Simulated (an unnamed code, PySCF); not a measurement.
# C7H8O at 13 levels of theory: results, times and hardware

C7H8O (SMILES Cc1ccccc1O) has 16 atoms, and is taken here as neutral and with spin multiplicity 1. A run at the CCSD(T)/def2-TZVPP level (360 basis functions) finished in 25 s in the unnamed code, on one NVIDIA H100 GPU and 2 threads of an AMD EPYC 7R13 (Zen 3).

Neighbour distances: C–O 1.36 Å, C–C 1.38 to 1.49 Å, O–H 0.96 Å, C–H 1.08 to 1.09 Å. Single points, run with the unnamed code. Each run used one NVIDIA H100 GPU and 2 threads of an AMD EPYC 7R13 (Zen 3).

| Method | Basis | Energy (hartree) | Correlation energy (hartree) | HOMO–LUMO gap (eV) | Dipole (D) | Wall time | Notes |
| --- | --- | --- | --- | --- | --- | --- | --- |
| LDA | def2-TZVPP (360 functions) | −343.87744 | – | 4.33 | – | 7.5 s |  |
| revPBE-D4 | def2-TZVPP (360 functions) | −346.87050 | – | 4.38 | – | 7.5 s |  |
| B97M-V | def2-TZVPP (360 functions) | −346.91773 | – | 4.78 | – | 12 s |  |
| r²SCAN-D4 | def2-TZVPP (360 functions) | −346.72965 | – | 4.71 | 1.07 | 10 s | also forces |
| HSE06-D4 | def2-TZVPP (360 functions) | −346.50719 | – | 5.52 | – | 13 s |  |
| LC-ωPBE | def2-TZVPP (360 functions) | −346.67905 | – | 10.83 | – | 8.0 s |  |
| PBE0-D4 | def2-TZVPP (360 functions) | −346.52713 | – | 6.29 | – | 9.5 s |  |
| B2PLYP | def2-TZVPP (360 functions) | −346.62833 | – | – | – | 6.0 s | 8 frozen orbitals |
| MP2 | def2-QZVPP (696 functions) | −346.19457 | −1.44871 | – | – | 10 s | 8 frozen orbitals |
| RPA@PBE | def2-TZVPP (360 functions) | −346.80416 | −2.14552 | – | – | 8.0 s | 8 frozen orbitals |
| CCSD(T) | def2-TZVPP (360 functions) | −346.18822 | −1.45721 | – | – | 25 s | 8 frozen orbitals |

No ratio to LDA/def2-TZVPP is drawn for the higher levels, because of different settings or a GPU on a shared host.

Another geometry was used too. Neighbour distances: C–O 1.36 Å, C–C 1.38 to 1.50 Å, O–H 0.96 Å, C–H 1.08 to 1.09 Å. NMR calculations with field gradients, computed with PySCF 2.14.0 (with in-house routines). Settings: density fitting. Each run used 1 thread of an Arm Neoverse V2.

| Method | Basis | Mean C shielding (ppm) | Mean H shielding (ppm) | HOMO–LUMO gap (eV) | Notes |
| --- | --- | --- | --- | --- | --- |
| HCTH407 | 3-21G (88 functions) | 109.1 | 28.59 | 4.58 | also a triplet excitation |
| PBE0 | pcSseg-1 (176 functions) | 70.1 | 26.65 | 6.38 |  |

The CCSD(T)/def2-TZVPP run was launched with `dft run in.yaml --threads 2 --pin off --events-out ev --progress --plain --max-ram 32768MiB --backend cuda --devices 0, --max-vram 18GiB`.

Times are wall-clock times, each measured once on a shared host, where other jobs can slow it. Other jobs may have used the GPU too. The unnamed code was a development build of December 2026, and later builds may differ in speed. Unless noted, its times include a search for a lower state from other starts. Results belong to these settings; their convergence is not shown here.
